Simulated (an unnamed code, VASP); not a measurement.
# SiTe2: results and run times by method

The system is a slab of composition SiTe2. A run at the HSE06 level (3 atoms, 6×6×1 k mesh) took 2.0 min in the unnamed code, on 4 threads of an Arm Neoverse N1.

Cell: 3 atoms, edges of 3.802, 3.802 and 29.905 Å, angles of 90°, 90° and 120°. Single points with forces and stress, computed with the unnamed code. Settings: no spin polarisation.

| Method | Basis | k mesh | Gap (eV) | Largest force (eV/Å) | Wall time | Hardware | Notes |
| --- | --- | --- | --- | --- | --- | --- | --- |
| PBE | PAW, 420 eV | 6×6×1 | none | 0.206 | 3.3 s | 4 threads, Arm Neoverse N1 |  |
| r²SCAN | PAW, 500 eV | 12×12×1 | none | 0.001 | 13 s | 2 threads, AMD EPYC 7R13 (Zen 3) | also bands on a path |
| HSE06 | PAW, 420 eV | 6×6×1 | none | 0.247 | 2.0 min | 4 threads, Arm Neoverse N1 |  |
| HSE06 | PAW, 420 eV | 6×6×1 | none | 0.247 | 18 s | 1 × NVIDIA H100 + 2 threads, AMD EPYC 7R13 (Zen 3) |  |

No ratio to PBE is drawn for r²SCAN, HSE06 (CPU) or HSE06 (GPU), because of different hardware or settings or possibly different loads on the hosts.

The cell is the same as above. Single points with forces and stress, run with VASP 6.6.1. Settings: a 6×6×1 k mesh; no spin polarisation.

| Method | Basis | Gap (eV) | Largest force (eV/Å) | Hardware |
| --- | --- | --- | --- | --- |
| PBE | PAW (Si, Te), 400 eV | none | 0.229 | 1 MPI rank, Intel Xeon (Emerald Rapids) |
| r²SCAN | PAW (Si, Te), 440 eV | none | 0.033 | 1 MPI rank, Intel Xeon Platinum 8481C (Sapphire Rapids) |
| HSE06 | PAW (Si, Te), 400 eV | none | 0.277 | 1 MPI rank, AMD EPYC (Zen 3) |

Another structure of this composition, at the start: 3 atoms, edges of 3.578, 3.578 and 30.360 Å, angles of 90°, 90° and 120°. Relaxation of the atoms and part of the cell, computed with the unnamed code. Settings: plane waves to 500 eV with PAW; a 12×12×1 k mesh; no spin polarisation. r²SCAN took 14 s on one NVIDIA H100 GPU and 2 threads of an AMD EPYC 7R13 (Zen 3). Result: no gap.

The HSE06 (unnamed code, CPU) run was launched with `dft run input.yaml --threads 4 --pin off --max-ram 4608MiB --backend cpu --events-out ev --progress --plain --runs-dir out`.

Times are wall-clock times, each measured once on a host shared with other jobs, which makes it rough. Other jobs may have used the GPU too. The unnamed code was a development build of December 2026, and later builds may differ in speed. Results belong to these settings; their convergence is not shown here.
